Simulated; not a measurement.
SnNH2O at 4 levels of theory: results, times and hardware

SnNH2O (SMILES [NH]=[Sn][OH]) has 5 atoms, and is taken here as neutral and with spin multiplicity 2. A run at the CCSD(T)/def2-SVP level (64 basis functions) finished in 7.2 s, on 1 thread of an AMD EPYC 9R45 (Zen 5). Every run below took under ten seconds.

Neighbour distances: Sn–O 2.00 Å, Sn–N 2.08 Å, O–H 0.97 Å, N–H 1.03 Å. Single points, run with an electronic-structure code. Settings: unrestricted; core potential. Each one ran with 1 thread of an AMD EPYC 9R45 (Zen 5).

Method   Basis                       Energy (hartree)  Correlation energy (hartree)  Dipole (D)  Wall time  Notes
PBE0     def2-TZVPD (151 functions)  −345.36351        –                             2.03        5.1 s      also forces
MP2      def2-TZVPP (140 functions)  −344.59215        −0.72356                      –           7.8 s      6 frozen orbitals
CCSD(T)  def2-SVP (64 functions)     −344.14121        −0.45705                      –           7.2 s      6 frozen orbitals

No ratio to PBE0/def2-TZVPD is drawn for MP2/def2-TZVPP or CCSD(T)/def2-SVP, since the runs differ in settings.

Another geometry was used too. Neighbour distances: Sn–O 2.06 Å, Sn–N 2.00 Å, O–H 0.96 Å, N–H 1.01 Å. Single point, run with an electronic-structure code. Settings: def2-SVP (64 functions); unrestricted; no search from other starts; core potential. r²SCAN-D4 took 1.3 s on 1 thread of an AMD EPYC 9R45 (Zen 5). Result: energy −345.33317 hartree.

The CCSD(T)/def2-SVP run was launched with:
    dft run input.yaml --threads 1 --pin off --max-ram 2610MiB --events-out events.jsonl --progress --plain --runs-dir runs

Times are wall-clock times, each measured once on a shared host, where other jobs can slow it. The times of the program are those of a development build of December 2026. Unless noted, its times include a search for a lower state from other starts. The results hold for the settings shown, and need not be converged.
